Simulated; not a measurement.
# C5H6F3N: results and run times by method

C5H6F3N (SMILES C=NC(=C)CC(F)(F)F) has 15 atoms, and is taken here as neutral and with spin multiplicity 1. A run at the CCSD(T)/def2-SVP level (156 basis functions) finished in 67 s, on 4 threads of an Arm Neoverse V2.

Neighbour distances: C–F 1.34 Å, C–N 1.27 to 1.40 Å, C–C 1.35 to 1.51 Å, C–H 1.09 to 1.11 Å. Single points, run with an electronic-structure code. Each one ran with 4 threads of an Arm Neoverse V2.
- MP2 (def2-TZVPP, 363 functions; 9 frozen orbitals): 12 s; energy −547.54339 hartree, correlation energy −1.74735 hartree
- CCSD(T) (def2-SVP, 156 functions; 9 frozen orbitals): 67 s; energy −546.61630 hartree, correlation energy −1.47177 hartree

No cost ratio is given, since the runs differ in settings.

Another geometry was used too. Neighbour distances: C–F 1.34 to 1.35 Å, C–N 1.25 to 1.38 Å, C–C 1.33 to 1.52 Å, C–H 1.07 to 1.09 Å. Single point, run with an electronic-structure code. Settings: def2-SVP (156 functions); no search from other starts. r²SCAN-D4 took 2.2 s on 4 threads of an Arm Neoverse V2. Result: energy −547.70665 hartree.

The CCSD(T)/def2-SVP run was launched with `dft run input.yaml --threads 4 --pin off --max-ram 7830MiB --events-out events.jsonl --progress --plain --runs-dir runs`.

Each time is the wall time of a single run on a shared host, where other jobs can slow it. The program was a development build of December 2026, and later builds may differ in speed. Unless noted, its times include a search for a lower state from other starts. Results belong to these settings; their convergence is not shown here.
